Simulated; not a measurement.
# Timings for Mg16HO16: LDA, HSE06 and more

The system is a supercell of composition Mg16HO16 with a charge of −1 per cell. A run at the HSE06 level (33 atoms, 1×1×1 shifted k mesh) needed 17 s, on 8 threads of an Arm Neoverse V2.

Cell: 33 atoms, edges of 7.369 Å, angles of 109.5°, 9.33 Å³ per atom. Single points with forces, run with an electronic-structure code. Settings: a 1×1×1 shifted k mesh; no spin polarisation. Each run used 8 threads of an Arm Neoverse V2.

| Method | Basis | Gap (eV) | Largest force (eV/Å) | Wall time |
| --- | --- | --- | --- | --- |
| LDA | PAW (an earlier set), 420 eV | 4.28 | 0.123 | 1.7 s |
| PBEsol | PAW (an earlier set), 420 eV | 4.33 | 0.048 | 1.7 s |
| r²SCAN | PAW (an earlier set), 500 eV | 5.24 | 0.089 | 3.0 s |
| HSE06 | PAW (an earlier set), 420 eV | 6.07 | 0.089 | 17 s |

With matching settings and hardware, HSE06 took about 9.8 times as long as LDA. No ratio to LDA is drawn for r²SCAN, since the runs differ in settings. The gap is 1.79 eV wider with HSE06 than with LDA.

The HSE06 run was launched with `dft run input.yaml --threads 8 --pin off --max-ram 19783MiB --backend cpu --events-out ev --progress --plain --runs-dir out`.

Times are wall-clock times, each measured once on a host shared with other jobs, which makes it rough. The program was a development build of December 2026, and later builds may differ in speed. Gaps lie between the cell's highest filled and lowest empty level on the k mesh. The 1×1×1 mesh is coarse, and a denser one would cost more. The results hold for the settings shown, and need not be converged.
